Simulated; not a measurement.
# Timings for Nb6: PBE, RPA@PBE and more

Nb6 has 6 atoms, and is taken here with a charge of +1 and with spin multiplicity 2. A run at the RPA@PBE/def2-TZVP level (240 basis functions) took 18 s, on 4 threads of an Intel Xeon 6975P-C (Granite Rapids), building on an earlier run. Every run below took under five minutes.

Neighbour distances: Nb–Nb 2.49 to 4.08 Å. Single points, computed with an electronic-structure code. Settings: unrestricted; no search from other starts. Hardware for each run: 4 threads of an Intel Xeon 6975P-C (Granite Rapids).

| Method | Basis | Energy (hartree) | Correlation energy (hartree) | Wall time | Notes |
| --- | --- | --- | --- | --- | --- |
| PBE-D4 | def2-TZVP (240 functions) | −341.79215 | – | 10 s | core potential; started from an earlier run; also forces |
| r²SCAN-D4 | def2-TZVP (240 functions) | −341.75603 | – | 45 s | core potential; started from an earlier run |
| HF | STO-3G (162 functions) | −22295.92279 | – | 82 s |  |
| B3LYP-D4 | def2-TZVP (240 functions) | −341.64279 | – | 52 s | core potential; started from an earlier run |
| PBE0-D4 | def2-TZVP (240 functions) | −341.48235 | – | 56 s | core potential; started from an earlier run |
| r²SCAN0-D4 | def2-TZVP (240 functions) | −341.41444 | – | 95 s | core potential; started from an earlier run |
| B2PLYP | def2-TZVP (240 functions) | −341.05006 | – | 41 s | no frozen orbitals; core potential; started from an earlier run |
| MP2 | def2-TZVP (240 functions) | −339.95317 | −2.20324 | 47 s | no frozen orbitals; core potential; started from an earlier run |
| RPA@PBE | def2-TZVP (240 functions) | −340.87365 | −3.44937 | 18 s | no frozen orbitals; core potential; started from an earlier run |

No ratio to PBE-D4/def2-TZVP is drawn for the higher levels, since the runs differ in settings. ⟨S²⟩ of the unrestricted determinant reaches 8.27, against 0.75 for a pure spin state.

The RPA@PBE/def2-TZVP run was launched with `dft run in.yaml --threads 4 --pin off --events-out ev --progress --plain --max-ram 4787MiB`.

Times are wall-clock times, each measured once on a shared host, where other jobs can slow it. The program was a development build of December 2026, and later builds may differ in speed. Results belong to these settings; their convergence is not shown here.
